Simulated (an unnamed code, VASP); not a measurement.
# CaIF: results and run times by method

The system is a slab of composition CaIF. A run at the HSE06 level (3 atoms, 6×6×1 k mesh) finished in 3.2 min in the unnamed code, on 4 threads of an Arm Neoverse V2.

Cell: 3 atoms, edges of 3.883, 3.883 and 30.517 Å, angles of 90°, 90° and 120°. Single points with forces, stress and bands on a path, computed with the unnamed code. Settings: no spin polarisation. Each one ran with 4 threads of an Arm Neoverse V2.

| Method | Basis | k mesh | Gap (eV) | Largest force (eV/Å) | Wall time |
| --- | --- | --- | --- | --- | --- |
| PBE | PAW, 420 eV | 12×12×1 | 2.13 | 0.082 | 8.7 s |
| r²SCAN | PAW, 500 eV | 12×12×1 | 2.54 | 0.003 | 16 s |
| HF | PAW, 420 eV | 6×6×1 | 6.20 | 0.357 | 3.3 min |
| HSE06 | PAW, 420 eV | 6×6×1 | 2.84 | 0.048 | 3.2 min |
| PBE0 | PAW, 420 eV | 6×6×1 | 3.53 | 0.049 | 3.5 min |

With matching settings and hardware, PBE0 took about 1.1 times as long as HF.

The cell is the same as above. Single points with forces and stress, run with VASP 6.6.1. Settings: no spin polarisation. Each run used 1 MPI rank on an Intel Xeon.

| Method | Basis | k mesh | Gap (eV) | Largest force (eV/Å) |
| --- | --- | --- | --- | --- |
| PBE | PAW (Ca_sv, F, I), 520 eV | 12×12×1 | 2.13 | 0.103 |
| r²SCAN | PAW (Ca_sv, F, I), 580 eV | 12×12×1 | 2.54 | 0.033 |
| HSE06 | PAW (Ca_sv, F, I), 520 eV | 6×6×1 | 2.86 | 0.027 |

The starting cell is the same as above. Relaxation of the atoms and part of the cell, run with the unnamed code. Further output: fields on a grid. Settings: plane waves to 420 eV with PAW; a 6×6×1 k mesh; no spin polarisation. HSE06 took 7.5 min on 4 threads of an Arm Neoverse V2. Result: gap 2.89 eV.

Another structure of this composition, at the start: 3 atoms, edges of 3.900, 3.900 and 30.517 Å, angles of 90°, 90° and 120°. Relaxations of the atoms and part of the cell, computed with the unnamed code. Settings: a 12×12×1 k mesh; no spin polarisation. Hardware for each run: 4 threads of an Arm Neoverse V2.

| Method | Basis | Gap (eV) | Wall time | Notes |
| --- | --- | --- | --- | --- |
| PBEsol | PAW, 420 eV | 2.08 | 26 s |  |
| r²SCAN | PAW, 500 eV | 2.54 | 56 s | also fields on a grid |

No ratio is drawn from the two times, since the runs differ in settings.

The HSE06 (unnamed code, single point) run was launched with `dft run input.yaml --threads 4 --pin off --max-ram 5529MiB --backend cpu --events-out ev --progress --plain --runs-dir out`.

Each time is the wall time of a single run on a shared host, where other jobs can slow it. The times of the unnamed code are those of a development build of December 2026. Gaps lie between the cell's highest filled and lowest empty level on the k mesh. The results hold for the settings shown, and need not be converged.
